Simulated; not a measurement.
# The cost of calculations on SnAsH7S

SnAsH7S has 10 atoms, and is taken here as neutral and with spin multiplicity 1. A run at the CCSD(T)/def2-TZVPP level (238 basis functions) took 1.9 min, on 8 threads of an Arm Neoverse V2. Every run below took under five minutes.

Neighbour distances: Sn–S 2.41 Å, Sn–H 1.70 to 1.71 Å, As–H 1.52 Å, S–H 1.34 Å. No bond of normal length joins SnH4S and AsH3, which come within 3.09 Å. The geometry need not be a minimum. Single points, run with an electronic-structure code. Settings: core potential. Hardware for each run: 8 threads of an Arm Neoverse V2.

| Method | Basis | Energy (hartree) | Correlation energy (hartree) | HOMO–LUMO gap (eV) | Wall time | Notes |
| --- | --- | --- | --- | --- | --- | --- |
| LDA | def2-TZVPP (238 functions) | −2847.50052 | – | – | 0.80 s |  |
| PBE-D4 | def2-TZVPP (238 functions) | −2852.05141 | – | – | 1.2 s |  |
| B97M-V | def2-TZVPP (238 functions) | −2852.06938 | – | – | 4.9 s |  |
| r²SCAN-D4 | def2-TZVPP (238 functions) | −2852.61499 | – | – | 2.6 s |  |
| B3LYP-D4 | def2-TZVPP (238 functions) | −2852.73083 | – | – | 1.7 s |  |
| PBE0-D4 | def2-TZVPP (238 functions) | −2852.16680 | – | 6.64 | 2.1 s |  |
| ωB97M-V | def2-TZVPP (238 functions) | −2852.34947 | – | – | 5.5 s |  |
| PBE-QIDH | def2-TZVPP (238 functions) | −2851.55740 | – | – | 3.3 s | 18 frozen orbitals |
| MP2 | def2-QZVPP (451 functions) | −2850.53927 | −1.32263 | – | 12 s | 18 frozen orbitals |
| RPA@PBE | def2-TZVPP (238 functions) | −2850.40893 | −1.31219 | – | 3.2 s | 18 frozen orbitals |
| CCSD(T) | def2-TZVPP (238 functions) | −2850.04141 | −0.88374 | – | 1.9 min | 18 frozen orbitals |

With matching settings and hardware, PBE-QIDH/def2-TZVPP took about 2.8 times as long as PBE-D4/def2-TZVPP, RPA@PBE/def2-TZVPP about 2.7 times and CCSD(T)/def2-TZVPP about 96 times. No ratio to PBE-D4/def2-TZVPP is drawn for MP2/def2-QZVPP, since the runs differ in settings.

The CCSD(T)/def2-TZVPP run was launched with `dft run in.yaml --threads 8 --pin off --events-out ev --progress --plain --max-ram 19148MiB`.

Each time is the wall time of a single run on a host shared with other jobs, which makes it rough. The program was a development build of December 2026, and later builds may differ in speed. Unless noted, its times include a search for a lower state from other starts. The results hold for the settings shown, and need not be converged.
